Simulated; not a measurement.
# How long does PBE0 take for CuSe4?

CuSe4 has 5 atoms, and is taken here with a charge of +1 and with spin multiplicity 3, which need not be its ground state. A run at the PBE0-D4/def2-TZVP level (237 basis functions) finished in 21 s, on 4 threads of an Arm Neoverse V2. Every run below took under a minute.

Neighbour distances: Se–Se 2.32 Å, Cu–Se 2.34 Å. Single points, computed with an electronic-structure code. Settings: def2-TZVP (237 functions); unrestricted; no search from other starts. Hardware for each run: 4 threads of an Arm Neoverse V2.
- PBE-D4 (started from an earlier run): 7.0 s; energy −11244.94452 hartree
- r²SCAN-D4 (started from an earlier run): 17 s; energy −11246.54821 hartree
- PBE0-D4: 21 s; energy −11245.20878 hartree

No ratio to PBE-D4 is drawn for r²SCAN-D4 or PBE0-D4, because of different settings or a start from an earlier run.

The PBE0-D4 run was launched with `dft run in.yaml --threads 4 --pin off --events-out ev --progress --plain --max-ram 4787MiB`.

Each time is the wall time of a single run on a shared host, where other jobs can slow it. The program was a development build of December 2026, and later builds may differ in speed. The results hold for the settings shown, and need not be converged.
